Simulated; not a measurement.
Timings for Si2SbH2Cl: HF and r²SCAN

Si2SbH2Cl has 6 atoms, and is taken here as neutral and with spin multiplicity 1. A run at the r²SCAN-D4/def2-SVP level (90 basis functions) took 5.4 s, on 1 thread of an AMD EPYC (Zen 3). Every run below took under ten seconds.

Neighbour distances include: Sb–Cl 2.83 Å, Si–Sb 2.55 Å, Si–Cl 2.18 Å, Si–Si 2.33 Å. Single points, run with an electronic-structure code. Hardware for each run: 1 thread of an AMD EPYC (Zen 3).

Method     Basis                    Energy (hartree)  HOMO–LUMO gap (eV)  Wall time  Notes
r²SCAN-D4  def2-SVP (90 functions)  −1280.31659       1.56                5.4 s      no search from other starts; core potential
HF         STO-3G (56 functions)    −7278.30544       –                   2.0 s

No cost ratio is given, since the runs differ in settings.

The r²SCAN-D4/def2-SVP run was launched with:
    dft run input.yaml --threads 1 --pin off --max-ram 2610MiB --events-out events.jsonl --progress --plain --runs-dir runs

Each time is the wall time of a single run on a host shared with other jobs, which makes it rough. The times of the program are those of a development build of December 2026. Unless noted, its times include a search for a lower state from other starts. Results belong to these settings; their convergence is not shown here.
